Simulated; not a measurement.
# What r²SCAN and B3LYP cost for GaN2H5

GaN2H5 has 8 atoms, and is taken here as neutral and with spin multiplicity 1. A geometry optimisation at the B3LYP-D4/def2-mTZVP level (89 basis functions) took 56 s, on 2 threads of an Arm Neoverse V2. Every run below took under a minute.

Neighbour distances at the start: Ga–N 1.90 Å, N–H 1.01 to 1.03 Å. No bond of normal length joins GaNH2 and NH3, which come within 2.61 Å. Geometry optimisation, run with an electronic-structure code. Settings: def2-mTZVP (89 functions). B3LYP-D4 took 56 s on 2 threads of an Arm Neoverse V2. Result: energy −2037.47755 hartree, dipole 1.83 D.

Neighbour distances at the start: Ga–N 1.87 Å, N–H 1.02 to 1.04 Å. No bond of normal length joins GaNH2 and NH3, which come within 2.72 Å. Geometry optimisation, computed with an electronic-structure code. Settings: def2-SVP (85 functions). r²SCAN-D4 took 18 s on 2 threads of an AMD EPYC 7R43 (Zen 3). Result: energy −2036.96909 hartree, dipole 1.32 D.

The B3LYP-D4/def2-mTZVP run was launched with `dft run input.yaml --threads 2 --pin off --max-ram 3072MiB --backend cpu --events-out ev --progress --plain --runs-dir out`.

Each time is the wall time of a single run on a shared host, where other jobs can slow it. The program was a development build of December 2026, and later builds may differ in speed. Unless noted, its times include a search for a lower state from other starts. The results hold for the settings shown, and need not be converged.
